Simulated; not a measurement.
# CH4NZn at 4 levels of theory: results, times and hardware

CH4NZn (SMILES [CH2][NH][ZnH]) has 7 atoms, and is taken here as neutral and with spin multiplicity 2. A run at the CCSD(T)/def2-SVP level (79 basis functions) finished in 32 s, on 1 thread of an Arm Neoverse V1.

Neighbour distances include: Zn–N 1.83 Å, C–N 1.38 Å, Zn–H 1.53 Å, N–H 1.01 Å. Single points, computed with an electronic-structure code. Settings: unrestricted. Each run used 1 thread of an Arm Neoverse V1.

| Method | Basis | Energy (hartree) | Correlation energy (hartree) | Dipole (D) | Wall time | Notes |
| --- | --- | --- | --- | --- | --- | --- |
| PBE0 | def2-TZVPD (161 functions) | −1874.26716 | – | 1.04 | 13 s | also forces |
| MP2 | def2-TZVPP (182 functions) | −1873.63424 | −1.20975 | – | 9.9 s | 7 frozen orbitals |
| CCSD(T) | def2-SVP (79 functions) | −1872.75726 | −0.68837 | – | 32 s | 7 frozen orbitals |

No ratio to PBE0/def2-TZVPD is drawn for MP2/def2-TZVPP or CCSD(T)/def2-SVP, since the runs differ in settings.

Another geometry was used too. Neighbour distances include: Zn–N 2.14 Å, C–N 1.30 Å, Zn–H 1.61 Å, N–H 1.02 Å. Single point, run with an electronic-structure code. Settings: def2-SVP (79 functions); unrestricted; no search from other starts. r²SCAN-D4 took 5.1 s on 1 thread of an Arm Neoverse V1. Result: energy −1874.17016 hartree.

The CCSD(T)/def2-SVP run was launched with `dft run input.yaml --threads 1 --pin off --max-ram 2610MiB --events-out events.jsonl --progress --plain --runs-dir runs`.

Each time is the wall time of a single run on a shared host, where other jobs can slow it. The program was a development build of December 2026, and later builds may differ in speed. Unless noted, its times include a search for a lower state from other starts. The results hold for the settings shown, and need not be converged.
